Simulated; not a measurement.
# Si11H18 at 3 levels of theory: results, times and hardware

Si11H18 has 29 atoms, and is taken here as neutral and with spin multiplicity 3, which need not be its ground state. A run at the PBE0-D4/def2-TZVP level (515 basis functions) took 11 s, on one NVIDIA H100 GPU and 2 threads of an AMD EPYC 7R13 (Zen 3).

Neighbour distances: Si–Si 2.35 to 2.37 Å, Si–H 1.51 Å. Single points, computed with an electronic-structure code. Settings: unrestricted. Hardware for each run: one NVIDIA H100 GPU and 2 threads of an AMD EPYC 7R13 (Zen 3).
- PBE-D4 (def2-TZVP, 515 functions; no search from other starts; density fitting; started from an earlier run): 12 s; energy −3193.65649 hartree
- PBEsol (def2-SVP, 288 functions; also forces): 31 s; energy −3186.53996 hartree, dipole 0.48 D
- PBE0-D4 (def2-TZVP, 515 functions; no search from other starts; density fitting): 11 s; energy −3193.95954 hartree

No ratio to PBE-D4/def2-TZVP is drawn for PBE0-D4/def2-TZVP, since the runs differ in settings.

The PBE0-D4/def2-TZVP run was launched with `dft run in.yaml --threads 2 --pin off --events-out ev --progress --plain --max-ram 22528MiB --backend cuda --devices 0, --max-vram 18GiB`.

Each time is the wall time of a single run on a shared host, where other jobs can slow it. Other jobs may have used the GPU too. The program was a development build of December 2026, and later builds may differ in speed. Unless noted, its times include a search for a lower state from other starts. Results belong to these settings; their convergence is not shown here.
